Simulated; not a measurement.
The cost of calculations on C5H9B

C5H9B (SMILES BC(C)(C)C#C) has 15 atoms, and is taken here as neutral and with spin multiplicity 1. A run at the CCSD(T)/def2-SVP level (129 basis functions) finished in 50 s, on 2 threads of an AMD EPYC (Zen 3). Every run below took under a minute.

Neighbour distances: C–C 1.21 to 1.56 Å, B–C 1.57 Å, C–H 1.07 to 1.10 Å, B–H 1.21 Å. Single points, computed with an electronic-structure code. Hardware for each run: 2 threads of an AMD EPYC (Zen 3).

Method   Basis                       Energy (hartree)  Correlation energy (hartree)  Wall time  Notes
MP2      def2-TZVPP (312 functions)  −220.18266        −0.92878                      25 s       6 frozen orbitals
CCSD(T)  def2-SVP (129 functions)    −219.87360        −0.85929                      50 s       6 frozen orbitals

No cost ratio is given, since the runs differ in settings.

Another geometry was used too. Neighbour distances: C–C 1.20 to 1.54 Å, B–C 1.59 Å, C–H 1.05 to 1.09 Å, B–H 1.17 Å. Single point, run with an electronic-structure code. Settings: def2-SVP (129 functions); no search from other starts. r²SCAN-D4 took 6.3 s on 2 threads of an AMD EPYC (Zen 3). Result: energy −220.38502 hartree, HOMO–LUMO gap 4.15 eV.

The CCSD(T)/def2-SVP run was launched with:
    dft run input.yaml --threads 2 --pin off --max-ram 5220MiB --events-out events.jsonl --progress --plain --runs-dir runs

Times are wall-clock times, each measured once on a shared host, where other jobs can slow it. The program was a development build of December 2026, and later builds may differ in speed. Unless noted, its times include a search for a lower state from other starts. The results hold for the settings shown, and need not be converged.
